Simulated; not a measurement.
# W23GaSe48: results and run times by method

The system is a supercell of composition W23GaSe48. A run at the HSE06 level (72 atoms, 1×1×1 shifted k mesh) needed 2.5 min, on one NVIDIA H100 GPU and 4 threads of an AMD EPYC 7R13 (Zen 3), building on an earlier run.

Cell: 72 atoms, edges of 11.258, 11.258 and 12.826 Å, angles of 90°, 90° and 120°, 19.55 Å³ per atom. Single points with forces, computed with an electronic-structure code. Settings: spin-polarised; total moment held. Each one ran with one NVIDIA H100 GPU and 4 threads of an AMD EPYC 7R13 (Zen 3).
- PBE (plane waves to 420 eV with PAW (an earlier set); 1×1×1 shifted mesh; started from an earlier run): 7.6 s; gap 0.19 eV, largest force 0.004 eV/Å, net moment 1.00 μB
- r²SCAN (plane waves to 500 eV with PAW (an earlier set); 2×2×2 shifted mesh): 31 s; gap 0.42 eV, largest force 0.400 eV/Å, net moment 1.00 μB
- HSE06 (plane waves to 420 eV with PAW (an earlier set); 1×1×1 shifted mesh; started from an earlier run; also populations, field gradients and analysis of states): 2.5 min; largest force 0.582 eV/Å

No ratio to PBE is drawn for r²SCAN or HSE06, since the runs differ in settings. At one k point in this cell, the results of HSE06 may be off.

Each time is the wall time of a single run on a shared host, where other jobs can slow it. Other jobs may have used the GPU too. The times of the program are those of a development build of December 2026. With spin, its times can include a search for a lower state. Gaps lie between the cell's highest filled and lowest empty level on the k mesh. Results belong to these settings; their convergence is not shown here.
